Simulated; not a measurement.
# What PBEsol and r²SCAN cost for MoPbO4

The system is a crystal of composition MoPbO4. A relaxation of cell and atoms at the r²SCAN+rVV10 level (6 atoms, 6×6×4 k mesh) took 15 s, on 2 threads of an AMD EPYC 9R45 (Zen 5). Every run below took under ten minutes.

Starting cell: 6 atoms, space group P4/mmm, edges of 3.547, 3.547 and 5.311 Å, angles of 90°, 11.14 Å³ per atom. Relaxation of cell and atoms, run with an electronic-structure code. Further output: fields on a grid. Settings: plane waves to 500 eV with PAW; a 6×6×4 k mesh; no spin polarisation. r²SCAN+rVV10 took 15 s on 2 threads of an AMD EPYC 9R45 (Zen 5). Result: relaxed volume 11.09 Å³/atom, no gap.

Starting cell: 6 atoms, space group P1, edges of 3.792, 3.792 and 6.443 Å, angles of 90.9°, 90.2° and 88.7°, 15.44 Å³ per atom. Relaxation of cell and atoms, computed with an electronic-structure code. Further output: fields on a grid. Settings: plane waves to 420 eV with PAW; a 4×4×4 k mesh; no spin polarisation. PBEsol took 5.4 min on 2 threads of an Arm Neoverse V1. Result: relaxed volume 15.44 Å³/atom, gap 2.10 eV.

The r²SCAN+rVV10 run was launched with `dft run input.yaml --threads 2 --pin off --max-ram 2211MiB --backend cpu --events-out ev --progress --plain --runs-dir out`.

Each time is the wall time of a single run on a shared host, where other jobs can slow it. The times of the program are those of a development build of December 2026. Gaps are read on the k mesh, which can miss the band edges. The results hold for the settings shown, and need not be converged.
